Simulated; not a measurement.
# The cost of calculations on GdTi2F2

The system is a crystal of composition GdTi2F2. A run at the r²SCAN level (5 atoms, 12×12×4 k mesh) took 4.4 min, on 1 thread of an Intel Xeon at 2.5 GHz (Skylake/Cascade Lake). Every run below took under five minutes.

Cell: 5 atoms, space group P-3m1, edges of 3.071, 3.071 and 10.773 Å, angles of 90°, 90° and 120°, 17.59 Å³ per atom. Single points with forces, stress and populations, run with an electronic-structure code. Settings: a 12×12×4 k mesh; spin-polarised. Each run used 1 thread of an Intel Xeon at 2.5 GHz (Skylake/Cascade Lake).

| Method | Basis | Gap (eV) | Pressure (GPa) | Largest force (eV/Å) | Net moment (μB) | Wall time | Notes |
| --- | --- | --- | --- | --- | --- | --- | --- |
| PBE | PAW, 420 eV | none | 0.0 | 0.000 | 6.68 | 3.4 min | started from an earlier run; also bands on a path, DOS, Bader charges and fields on a grid |
| r²SCAN | PAW, 500 eV | none | −1.4 | 0.372 | 6.65 | 4.4 min |  |

No ratio is drawn from the two times, since the runs differ in settings.

The r²SCAN run was launched with `dft run input.yaml --threads 1 --pin off --max-ram 2560MiB --backend cpu --events-out ev --progress --plain --runs-dir out`.

Times are wall-clock times, each measured once on a shared host, where other jobs can slow it. The times of the program are those of a development build of December 2026. With spin, its times can include a search for a lower state. Some runs may not have reached the lowest state. Results belong to these settings; their convergence is not shown here.
